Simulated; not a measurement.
# The cost of calculations on RuO

RuO has 2 atoms, and is taken here as neutral and with spin multiplicity 1. A run at the RPA@PBE/def2-TZVPP level (87 basis functions) needed 44 s, on 1 thread of an AMD EPYC 7R13 (Zen 3).

Neighbour distances: Ru–O 1.61 Å. Single points, computed with an electronic-structure code. Settings: unrestricted; core potential.

| Method | Basis | Energy (hartree) | Correlation energy (hartree) | Wall time | Hardware | Notes |
| --- | --- | --- | --- | --- | --- | --- |
| PBE | def2-TZVPP (87 functions) | −170.01936 | – | 40 s | 1 thread, AMD EPYC 7R13 (Zen 3) |  |
| r²SCAN | def2-TZVPP (87 functions) | −170.06429 | – | 59 s | 1 thread, AMD EPYC 7R13 (Zen 3) |  |
| HF | def2-TZVPP (87 functions) | −168.90584 | – | 21 s | 1 thread, AMD EPYC 7R13 (Zen 3) |  |
| B3LYP | def2-TZVPP (87 functions) | −170.08643 | – | 43 s | 1 thread, AMD EPYC 7R13 (Zen 3) |  |
| PBE0 | def2-TZVPP (87 functions) | −169.95639 | – | 31 s | 1 thread, AMD EPYC 7R13 (Zen 3) |  |
| ωB97M-V | def2-TZVPP (87 functions) | −169.93294 | – | 94 s | 1 thread, AMD EPYC 7R13 (Zen 3) |  |
| B2PLYP | def2-TZVPP (87 functions) | −169.82569 | – | 47 s | 1 thread, AMD EPYC 7R13 (Zen 3) | 5 frozen orbitals |
| B2PLYP | def2-QZVPP (145 functions) | −169.84433 | – | 17 s | 1 × NVIDIA H100 + 2 threads, AMD EPYC 7R13 (Zen 3) | 5 frozen orbitals |
| RPA@PBE | def2-TZVPP (87 functions) | −169.62315 | −0.78503 | 44 s | 1 thread, AMD EPYC 7R13 (Zen 3) | 5 frozen orbitals |

No ratio to PBE/def2-TZVPP is drawn for the higher levels, because of different hardware or settings or searches for a lower state. ⟨S²⟩ of the unrestricted determinant reaches 2.09, against 0.00 for a pure spin state.

The RPA@PBE/def2-TZVPP run was launched with `dft run in.yaml --threads 1 --pin off --events-out ev --progress --plain --max-ram 4096MiB --backend cpu`.

Each time is the wall time of a single run on a host shared with other jobs, which makes it rough. Other jobs may have used the GPU too. The program was a development build of December 2026, and later builds may differ in speed. Unless noted, its times include a search for a lower state from other starts. The results hold for the settings shown, and need not be converged.
